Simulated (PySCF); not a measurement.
# How long does PBE0 take for C7H10B2?

C7H10B2 (SMILES BCBc1ccccc1) has 19 atoms, and is taken here as neutral and with spin multiplicity 1. An NMR calculation at the PBE0/pcSseg-1 level (203 basis functions) finished in 32 s in PySCF, on 1 thread of an Arm Neoverse V2. Every run below took under a minute.

Neighbour distances: C–C 1.39 to 1.41 Å, B–C 1.55 to 1.57 Å, C–H 1.09 to 1.10 Å, B–H 1.21 Å. NMR calculations, computed with PySCF 2.14.0 (with in-house routines). Settings: pcSseg-1 (203 functions); density fitting. Each one ran with 1 thread of an Arm Neoverse V2.
- CAM-B3LYP: 41 s; mean C shielding 50.5 ppm, mean H shielding 24.34 ppm, HOMO–LUMO gap 7.59 eV
- PBE0 (also field gradients): 32 s; mean C shielding 55.4 ppm, mean H shielding 24.21 ppm, HOMO–LUMO gap 5.33 eV

No ratio is drawn from the two times, since the runs differ in settings.

Each time is the wall time of a single run on a shared host, where other jobs can slow it. The results hold for the settings shown, and need not be converged.
